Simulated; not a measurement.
# What LDA and CCSD(T) cost for C2H3FN2

C2H3FN2 has 8 atoms, and is taken here as neutral and with spin multiplicity 1. A run at the CCSD(T)/def2-TZVPP level (197 basis functions) finished in 78 s, on 2 threads of an Arm Neoverse V2. Every run below took under five minutes.

Neighbour distances include: C–F 1.35 Å, C–N 1.29 to 1.48 Å, C–C 1.88 Å, N–H 1.01 Å. Single points, run with an electronic-structure code. Each run used 2 threads of an Arm Neoverse V2.

| Method | Basis | Energy (hartree) | Correlation energy (hartree) | HOMO–LUMO gap (eV) | Dipole (D) | Wall time | Notes |
| --- | --- | --- | --- | --- | --- | --- | --- |
| LDA | def2-TZVPP (197 functions) | −285.20118 | – | 4.39 | – | 1.1 s |  |
| BLYP-D4 | def2-TZVPP (197 functions) | −287.36441 | – | 4.45 | – | 1.9 s |  |
| B97M-V | def2-TZVPP (197 functions) | −287.36572 | – | 5.11 | – | 8.5 s |  |
| r²SCAN-D4 | def2-TZVPP (197 functions) | −287.27373 | – | 4.94 | 2.57 | 4.1 s | also forces |
| HSE06-D4 | def2-TZVPP (197 functions) | −287.09972 | – | 6.15 | – | 2.5 s |  |
| PBE0-D4 | def2-TZVPP (197 functions) | −287.11347 | – | 6.95 | – | 2.3 s |  |
| ωB97X-V | def2-TZVPP (197 functions) | −287.33017 | – | 11.72 | – | 7.5 s |  |
| B2PLYP | def2-TZVPP (197 functions) | −287.21462 | – | – | – | 5.5 s | 5 frozen orbitals |
| MP2 | def2-QZVPP (375 functions) | −286.91950 | −1.03508 | – | – | 17 s | 5 frozen orbitals |
| RPA@PBE | def2-TZVPP (197 functions) | −287.30156 | −1.48671 | – | – | 4.7 s | 5 frozen orbitals |
| CCSD(T) | def2-TZVPP (197 functions) | −286.89074 | −1.01898 | – | – | 78 s | 5 frozen orbitals |

On like hardware and at like settings, B2PLYP/def2-TZVPP took about 4.8 times as long as LDA/def2-TZVPP, RPA@PBE/def2-TZVPP about 4.1 times and CCSD(T)/def2-TZVPP about 68 times. No ratio to LDA/def2-TZVPP is drawn for r²SCAN-D4/def2-TZVPP or MP2/def2-QZVPP, since the runs differ in settings.

The CCSD(T)/def2-TZVPP run was launched with `dft run in.yaml --threads 2 --pin off --events-out ev --progress --plain --max-ram 4352MiB`.

Times are wall-clock times, each measured once on a shared host, where other jobs can slow it. The program was a development build of December 2026, and later builds may differ in speed. Unless noted, its times include a search for a lower state from other starts. Results belong to these settings; their convergence is not shown here.
